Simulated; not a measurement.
What PBE and r²SCAN cost for La3Cu3Bi4

The system is a crystal of composition La3Cu3Bi4. A run at the r²SCAN level (20 atoms, 4×4×4 k mesh) needed 3.1 min, on 1 thread of an Intel Xeon Platinum 8375C (Ice Lake). Every run below took under five minutes.

Cell: 20 atoms, space group I-43d, edges of 8.732 Å, angles of 109.5°, 25.63 Å³ per atom. Single points with forces, stress, populations and field gradients, computed with an electronic-structure code. Settings: a 4×4×4 k mesh; no spin polarisation. Each run used 1 thread of an Intel Xeon Platinum 8375C (Ice Lake).

Method  Basis        Gap (eV)  Pressure (GPa)  Largest force (eV/Å)  Wall time
PBE     PAW, 420 eV  0.33      0.9             0.121                 2.0 min
r²SCAN  PAW, 500 eV  0.48      0.0             0.015                 3.1 min

No cost ratio is given, since the runs differ in settings.

The r²SCAN run was launched with:
    dft run input.yaml --threads 1 --pin off --max-ram 2560MiB --backend cpu --events-out ev --progress --plain --runs-dir out

Each time is the wall time of a single run on a host shared with other jobs, which makes it rough. The program was a development build of December 2026, and later builds may differ in speed. Gaps are read on the k mesh, which can miss the band edges. Results belong to these settings; their convergence is not shown here.
